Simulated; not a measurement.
# What PBE and CCSD(T) cost for B2As

B2As has 3 atoms, and is taken here with a charge of −1 and with spin multiplicity 1. A run at the CCSD(T)/def2-TZVPD level (128 basis functions) needed 4.7 s, on 4 threads of an Arm Neoverse V1, building on an earlier run. Every run below took under ten seconds.

Neighbour distances: B–As 1.84 to 2.13 Å, B–B 1.54 Å. Single points, computed with an electronic-structure code. Settings: def2-TZVPD (128 functions). Hardware for each run: 4 threads of an Arm Neoverse V1.

| Method | Energy (hartree) | Correlation energy (hartree) | HOMO–LUMO gap (eV) | Wall time | Notes |
| --- | --- | --- | --- | --- | --- |
| PBE-D4 | −2285.06005 | – | 0.09 | 0.80 s | no search from other starts; started from an earlier run |
| r²SCAN-D4 | −2285.42231 | – | 0.22 | 1.8 s | no search from other starts; started from an earlier run |
| PBE0-D4 | −2285.12311 | – | 1.70 | 1.2 s |  |
| CCSD(T) | −2283.92162 | −0.49682 | – | 4.7 s | 11 frozen orbitals; no search from other starts; started from an earlier run |

No ratio to PBE-D4 is drawn for r²SCAN-D4, PBE0-D4 or CCSD(T), because of different settings or a start from an earlier run. The highest filled level lies above zero in at least one run, where the extra charge is then held only by the finite basis.

The CCSD(T) run was launched with `dft run in.yaml --threads 4 --pin off --events-out ev --progress --plain --max-ram 3916MiB`.

Times are wall-clock times, each measured once on a shared host, where other jobs can slow it. The times of the program are those of a development build of December 2026. Unless noted, its times include a search for a lower state from other starts. The results hold for the settings shown, and need not be converged.
